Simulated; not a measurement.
# The cost of calculations on PN2H5S

PN2H5S (SMILES S.[H]N=PN) has 9 atoms, and is taken here as neutral and with spin multiplicity 1. A run at the r²SCAN-D4/def2-SVP level (89 basis functions) finished in 3.3 s, on 1 thread of an Arm Neoverse V1. Every run below took under ten seconds.

Neighbour distances: P–N 1.56 to 1.65 Å, S–H 1.33 to 1.35 Å, N–H 1.00 to 1.01 Å. No bond of normal length joins PN2H3 and H2S, which come within 1.81 Å. Single points, computed with an electronic-structure code. Hardware for each run: 1 thread of an Arm Neoverse V1.
- r²SCAN-D4 (def2-SVP, 89 functions; no search from other starts): 3.3 s; energy −851.62251 hartree
- HF (STO-3G, 33 functions): 0.52 s; energy −840.38486 hartree

No ratio is drawn from the two times, since the runs differ in settings.

The r²SCAN-D4/def2-SVP run was launched with `dft run input.yaml --threads 1 --pin off --max-ram 2610MiB --events-out events.jsonl --progress --plain --runs-dir runs`.

Times are wall-clock times, each measured once on a host shared with other jobs, which makes it rough. The times of the program are those of a development build of December 2026. Unless noted, its times include a search for a lower state from other starts. Results belong to these settings; their convergence is not shown here.
